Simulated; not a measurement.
# What PBE and RPA@PBE cost for Sn4O8

Sn4O8 has 12 atoms, and is taken here with a charge of +1 and with spin multiplicity 2. A run at the RPA@PBE/def2-SVP level (216 basis functions) took 8.5 s, on 4 threads of an AMD EPYC 9R45 (Zen 5), building on an earlier run. Every run below took under a minute.

Neighbour distances: Sn–Sn 3.30 to 3.44 Å, Sn–O 2.12 to 2.43 Å, O–O 1.32 to 1.55 Å. Single points, run with an electronic-structure code. Settings: unrestricted; no search from other starts. Hardware for each run: 4 threads of an AMD EPYC 9R45 (Zen 5).

| Method | Basis | Energy (hartree) | Correlation energy (hartree) | Wall time | Notes |
| --- | --- | --- | --- | --- | --- |
| PBE-D4 | def2-SVP (216 functions) | −1457.69037 | – | 3.4 s | core potential; started from an earlier run |
| revPBE-D4 | def2-SVP (216 functions) | −1458.31500 | – | 3.3 s | core potential; started from an earlier run |
| r²SCAN-D4 | def2-SVP (216 functions) | −1458.26545 | – | 7.5 s | core potential; started from an earlier run; also forces |
| HF | STO-3G (148 functions) | −24443.89707 | – | 12 s |  |
| PBE0-D4 | def2-SVP (216 functions) | −1457.61599 | – | 7.5 s | core potential; started from an earlier run |
| r²SCAN0-D4 | def2-SVP (216 functions) | −1457.99460 | – | 12 s | core potential; started from an earlier run |
| MP2 | def2-SVP (216 functions) | −1453.23981 | −1.83629 | 10 s | 24 frozen orbitals; core potential; started from an earlier run |
| RPA@PBE | def2-SVP (216 functions) | −1454.03060 | −2.85975 | 8.5 s | 24 frozen orbitals; core potential; started from an earlier run |

No ratio to PBE-D4/def2-SVP is drawn for the higher levels, because of different settings or a start from an earlier run. ⟨S²⟩ of the unrestricted determinant reaches 1.00, against 0.75 for a pure spin state.

The RPA@PBE/def2-SVP run was launched with `dft run in.yaml --threads 4 --pin off --events-out ev --progress --plain --max-ram 6963MiB`.

Each time is the wall time of a single run on a host shared with other jobs, which makes it rough. The program was a development build of December 2026, and later builds may differ in speed. Results belong to these settings; their convergence is not shown here.
